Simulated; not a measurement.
# Timings for C2H8BN: B97 and r²SCAN0

C2H8BN has 12 atoms, and is taken here with a charge of +1 and with spin multiplicity 2. A run at the r²SCAN0/def2-TZVPD level (220 basis functions) took 18 s, on 2 threads of an Arm Neoverse V2.

Neighbour distances include: C–N 1.50 Å, B–N 1.61 Å, C–C 1.50 Å, B–C 1.57 Å. Single points with forces, run with an electronic-structure code. Settings: unrestricted. Each one ran with 2 threads of an Arm Neoverse V2.

| Method | Basis | Energy (hartree) | Wall time |
| --- | --- | --- | --- |
| B97 | 6-31G* (72 functions) | −160.21610 | 8.0 s |
| r²SCAN0 | def2-TZVPD (220 functions) | −160.21285 | 18 s |

No cost ratio is given, since the runs differ in settings.

The r²SCAN0/def2-TZVPD run was launched with `dft run in.yaml --threads 2 --pin off --events-out ev --progress --plain --max-ram 4352MiB`.

Times are wall-clock times, each measured once on a host shared with other jobs, which makes it rough. The program was a development build of December 2026, and later builds may differ in speed. Unless noted, its times include a search for a lower state from other starts. Results belong to these settings; their convergence is not shown here.
